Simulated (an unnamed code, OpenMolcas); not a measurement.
# Timings for CH2FNOSn: PBE, CCSD(T) and more

CH2FNOSn (SMILES O=C=[N][SnH2][F]) has 7 atoms, and is taken here as neutral and with spin multiplicity 3, which need not be its ground state. A run at the CCSD(T)/def2-SVP level (92 basis functions) took 6.2 min in the unnamed code, on 1 thread of an Arm Neoverse V2. Every run below took under ten minutes.

Neighbour distances include: Sn–F 1.91 Å, Sn–N 2.00 Å, C–O 1.16 Å, C–N 1.20 Å. Single points, run with the unnamed code. Settings: def2-SVP (92 functions); unrestricted; core potential. Hardware for each run: 1 thread of an Arm Neoverse V2.

| Method | Energy (hartree) | Correlation energy (hartree) | Wall time | Notes |
| --- | --- | --- | --- | --- |
| SVWN5 | −480.75690 | – | 14 s |  |
| revPBE | −483.00787 | – | 26 s |  |
| r²SCAN | −482.98153 | – | 72 s |  |
| HF | −480.72208 | – | 42 s |  |
| B3LYP | −483.09447 | – | 56 s |  |
| HSE06 | −482.73050 | – | 69 s |  |
| PBE0 | −482.74296 | – | 44 s |  |
| PBE-QIDH | −482.34302 | – | 69 s | 8 frozen orbitals |
| MP2 | −481.43173 | −0.70965 | 42 s | 8 frozen orbitals |
| RPA@PBE | −481.79735 | −1.21003 | 51 s | 8 frozen orbitals |
| CCSD(T) | −481.49671 | −0.77463 | 6.2 min | 8 frozen orbitals |

No ratio to SVWN5 is drawn for the higher levels, because of different settings or searches for a lower state. MP2 gives 92 % of the correlation energy of CCSD(T). The T1 diagnostic reaches 0.050, so coupled cluster is less dependable here than usual.

The geometry is the same as above. Single points, run with OpenMolcas 26.06. Settings: def2-SVP (92 functions); unrestricted; core potential. Each one ran with 1 thread of an Arm Neoverse V1.

| Method | Energy (hartree) | Dipole (D) |
| --- | --- | --- |
| PBE | −482.76052 | 2.23 |
| r²SCAN | −482.98147 | 2.38 |
| HF | −480.68226 | 3.48 |
| PBE0 | −482.74296 | 2.61 |

The CCSD(T) run was launched with `dft run molecule.yaml --threads 1 --pin off --max-ram 2610MiB --events-out events.jsonl --progress --plain --runs-dir runs`.

Times are wall-clock times, each measured once on a host shared with other jobs, which makes it rough. The times of the unnamed code are those of a development build of December 2026. Unless noted, its times include a search for a lower state from other starts. The results hold for the settings shown, and need not be converged.
